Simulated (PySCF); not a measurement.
# The cost of calculations on CeCl2

CeCl2 has 3 atoms, and is taken here with a charge of +2 and with spin multiplicity 1. A run at the TPSSh level (114 basis functions) needed 5.5 s in PySCF, on 2 threads of an Arm Neoverse V2, building on an earlier run. Every run below took under ten seconds.

Neighbour distances: Ce–Cl 2.33 Å. Single points with forces, computed with PySCF 2.14.0. Settings: Ce def2-SVP with ECP28, Cl def2-SVP (114 functions); density fitting; started from an earlier run. Each run used 2 threads of an Arm Neoverse V2.
- TPSSh: 5.5 s; energy −1394.39559 hartree, HOMO–LUMO gap 2.39 eV
- ωB97X: 6.2 s; energy −1394.51895 hartree, HOMO–LUMO gap 8.62 eV

No cost ratio is given, because of a start from an earlier run.

The TPSSh run was launched with `OMP_NUM_THREADS=2 python run.py`.

Times are wall-clock times, each measured once on a host shared with other jobs, which makes it rough. Results belong to these settings; their convergence is not shown here.
